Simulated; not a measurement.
# La3InN4 at 3 levels of theory: results, times and hardware

The system is a crystal of composition La3InN4. A run at the HSE06 level (8 atoms, 6×6×2 k mesh) finished in 71 s, on one NVIDIA H100 GPU and 2 threads of an AMD EPYC 7R13 (Zen 3). Every run below took under five minutes.

Cell: 8 atoms, space group P3m1, edges of 3.997, 3.997 and 11.816 Å, angles of 90°, 90° and 120°, 20.44 Å³ per atom. Single points with forces, stress and bands on a path, run with an electronic-structure code. Settings: no spin polarisation.
- PBE (plane waves to 420 eV with PAW; 12×12×2 mesh): 20 s on 2 threads of an AMD EPYC 7R13 (Zen 3); no gap, pressure 1.0 GPa, largest force 0.244 eV/Å
- r²SCAN (plane waves to 500 eV with PAW; 12×12×2 mesh): 24 s on 2 threads of an AMD EPYC 7R13 (Zen 3); no gap, pressure 0.0 GPa, largest force 0.054 eV/Å
- HSE06 (plane waves to 420 eV with PAW; 6×6×2 mesh): 71 s on one NVIDIA H100 GPU and 2 threads of an AMD EPYC 7R13 (Zen 3); gap 0.36 eV, pressure −0.9 GPa, largest force 0.203 eV/Å

No ratio to PBE is drawn for r²SCAN or HSE06, since the runs differ in hardware or settings.

Starting cell: 8 atoms, space group P3m1, edges of 4.010, 4.010 and 11.863 Å, angles of 90°, 90° and 120°, 20.65 Å³ per atom. Relaxation of cell and atoms, computed with an electronic-structure code. Settings: plane waves to 500 eV with PAW; a 6×6×2 k mesh; no spin polarisation. r²SCAN took 38 s on 2 threads of an AMD EPYC 7R13 (Zen 3). Result: relaxed volume 20.44 Å³/atom, no gap.

The r²SCAN (relaxation) run was launched with `dft run input.yaml --threads 2 --pin off --max-ram 20275MiB --backend cpu --events-out ev --progress --plain --runs-dir out`.

Each time is the wall time of a single run on a shared host, where other jobs can slow it. Other jobs may have used the GPU too. The times of the program are those of a development build of December 2026. Gaps are read on the k mesh, which can miss the band edges. Results belong to these settings; their convergence is not shown here.
